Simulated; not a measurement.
The cost of calculations on CH2Na

CH2Na has 4 atoms, and is taken here as neutral and with spin multiplicity 2. A geometry optimisation at the PBE0-D4/def2-TZVP level (75 basis functions) finished in 97 s, on 2 threads of an Arm Neoverse N1. Every run below took under five minutes.

Neighbour distances at the start: Na–C 2.34 Å, Na–H 2.08 Å, C–H 1.13 Å. Geometry optimisation, computed with an electronic-structure code. Settings: def2-TZVP (75 functions); unrestricted. PBE0-D4 took 97 s on 2 threads of an Arm Neoverse N1. Result: energy −201.35903 hartree, dipole 6.27 D.

Neighbour distances at the start: Na–C 2.24 Å, Na–H 1.97 Å, C–H 1.10 Å. Geometry optimisation, run with an electronic-structure code. Settings: def2-SVP (39 functions); unrestricted. PBE-D4 took 33 s on 2 threads of an Arm Neoverse N1. Result: energy −201.09954 hartree, dipole 1.06 D.

⟨S²⟩ of the unrestricted determinant reaches 1.27, against 0.75 for a pure spin state.

The PBE0-D4/def2-TZVP run was launched with:
    dft run in.yaml --threads 2 --pin off --events-out ev --progress --plain --max-ram 4352MiB

Times are wall-clock times, each measured once on a host shared with other jobs, which makes it rough. The program was a development build of December 2026, and later builds may differ in speed. Unless noted, its times include a search for a lower state from other starts. Results belong to these settings; their convergence is not shown here.
